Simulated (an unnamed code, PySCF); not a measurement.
# C3H10ClNSi2: results and run times by method

C3H10ClNSi2 (SMILES CN1C[SiH](Cl)C[SiH2]1) has 17 atoms, and is taken here as neutral and with spin multiplicity 1. A run at the CCSD(T)/def2-SVP level (160 basis functions) took 47 s in the unnamed code, on 4 threads of an Arm Neoverse V1.

Neighbour distances include: Si–Cl 2.09 Å, Si–N 1.76 Å, Si–C 1.88 to 1.90 Å, C–N 1.45 to 1.46 Å. Single points, run with the unnamed code. Each run used 4 threads of an Arm Neoverse V1.
- MP2 (def2-TZVPP, 390 functions; 19 frozen orbitals): 16 s; energy −1212.58254 hartree, correlation energy −1.15639 hartree
- CCSD(T) (def2-SVP, 160 functions; 19 frozen orbitals): 47 s; energy −1211.89475 hartree, correlation energy −1.02602 hartree

No cost ratio is given, since the runs differ in settings.

Another geometry was used too. Neighbour distances include: Si–Cl 2.02 Å, Si–N 1.71 Å, Si–C 1.89 to 1.91 Å, C–N 1.44 to 1.45 Å. TDDFT calculation with polarisability, computed with PySCF 2.14.0 (with in-house routines). Settings: def2-SVPD (235 functions); density fitting; B3LYP (8 singlets and 3 triplets). Result: lowest singlet excitation 5.20 eV, HOMO–LUMO gap 6.18 eV.

Another geometry was used too. Neighbour distances include: Si–Cl 2.02 Å, Si–N 1.72 Å, Si–C 1.89 to 1.91 Å, C–N 1.44 to 1.45 Å. Single point, run with the unnamed code. Settings: def2-SVP (160 functions); no search from other starts. r²SCAN-D4 took 2.9 s on 4 threads of an Arm Neoverse V1. Result: energy −1213.71369 hartree.

The CCSD(T)/def2-SVP run was launched with `dft run input.yaml --threads 4 --pin off --max-ram 7830MiB --events-out events.jsonl --progress --plain --runs-dir runs`.

Each time is the wall time of a single run on a host shared with other jobs, which makes it rough. The unnamed code was a development build of December 2026, and later builds may differ in speed. Unless noted, its times include a search for a lower state from other starts. The results hold for the settings shown, and need not be converged.
